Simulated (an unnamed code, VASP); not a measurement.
# Timings for RbNbO3: PBE, HSE06 and more

The system is a crystal of composition RbNbO3. A run at the HSE06 level (5 atoms, 4×4×2 k mesh) took 11 s in the unnamed code, on one NVIDIA H100 GPU and 2 threads of an AMD EPYC 7R13 (Zen 3).

Cell: 5 atoms, space group P4mm, edges of 3.837, 3.837 and 5.504 Å, angles of 90°, 16.21 Å³ per atom. Single points with bands on a path, run with the unnamed code. Settings: no spin polarisation.

| Method | Basis | k mesh | Gap (eV) | Pressure (GPa) | Largest force (eV/Å) | Wall time | Hardware | Notes |
| --- | --- | --- | --- | --- | --- | --- | --- | --- |
| PBE | PAW, 420 eV | 6×6×4 | 1.69 | – | – | 8.0 s | 2 threads, AMD EPYC 7R13 (Zen 3) | also Wannier functions |
| r²SCAN | PAW, 500 eV | 6×6×4 | 2.10 | – | – | 12 s | 2 threads, AMD EPYC 7R13 (Zen 3) | also Wannier functions |
| HSE06 | PAW, 420 eV | 4×4×2 | 3.06 | −1.3 | 0.683 | 11 s | 1 × NVIDIA H100 + 2 threads, AMD EPYC 7R13 (Zen 3) | also forces, stress and fields on a grid |

No ratio to PBE is drawn for r²SCAN or HSE06, since the runs differ in hardware or settings. The forces show that the atoms are well away from equilibrium.

The cell is the same as above. Single points with forces and stress, computed with VASP 6.6.1. Settings: no spin polarisation.

| Method | Basis | k mesh | Gap (eV) | Pressure (GPa) | Largest force (eV/Å) | Hardware | Notes |
| --- | --- | --- | --- | --- | --- | --- | --- |
| r²SCAN | PAW (Nb_sv, O, Rb_sv), 660 eV | 6×6×6 | 2.08 | −0.1 | 0.093 | 1 MPI rank, AMD EPYC 7R13 (Zen 3) |  |
| HF | PAW (Nb_sv, O, Rb_sv), 520 eV | 4×4×4 | 11.66 | −2.0 | 1.712 | 4 MPI ranks, AMD EPYC 7R13 (Zen 3) |  |
| PBE0 | PAW (Nb_sv, O, Rb_sv), 520 eV | 4×4×4 | 3.81 | −1.6 | 0.617 | 4 MPI ranks, Intel Xeon Platinum 8559C (Emerald Rapids) | also fields on a grid |

Each step of the PBE0 run was launched with `mpirun -np 4 vasp_std > vasp.out`.

Times are wall-clock times, each measured once on a host shared with other jobs, which makes it rough. Other jobs may have used the GPU too. The unnamed code was a development build of December 2026, and later builds may differ in speed. Gaps are read on the k mesh, which can miss the band edges. Results belong to these settings; their convergence is not shown here.
